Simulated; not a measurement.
# What PBE and PBE0 cost for In7Sb8H24

In7Sb8H24 has 39 atoms, and is taken here with a charge of +2 and with spin multiplicity 2. A run at the PBE0-D4/def2-SVP level (510 basis functions) finished in 13 s, on one NVIDIA H100 GPU and 2 threads of an AMD EPYC 7R13 (Zen 3).

Neighbour distances: In–Sb 2.81 to 2.96 Å, Sb–H 1.72 Å, In–H 1.73 Å. Single points, run with an electronic-structure code. Settings: def2-SVP (510 functions); unrestricted; no search from other starts; density fitting; core potential. Each one ran with one NVIDIA H100 GPU and 2 threads of an AMD EPYC 7R13 (Zen 3).
- PBE-D4 (started from an earlier run): 15 s; energy −3266.88023 hartree
- BHLYP-D4 (started from an earlier run): 15 s; energy −3265.87589 hartree
- PBE0-D4: 13 s; energy −3266.99628 hartree

No ratio to PBE-D4 is drawn for BHLYP-D4 or PBE0-D4, because of different settings or a start from an earlier run.

The PBE0-D4 run was launched with `dft run in.yaml --threads 2 --pin off --events-out ev --progress --plain --max-ram 32768MiB --backend cuda --devices 0, --max-vram 18GiB`.

Times are wall-clock times, each measured once on a shared host, where other jobs can slow it. Other jobs may have used the GPU too. The program was a development build of December 2026, and later builds may differ in speed. Results belong to these settings; their convergence is not shown here.
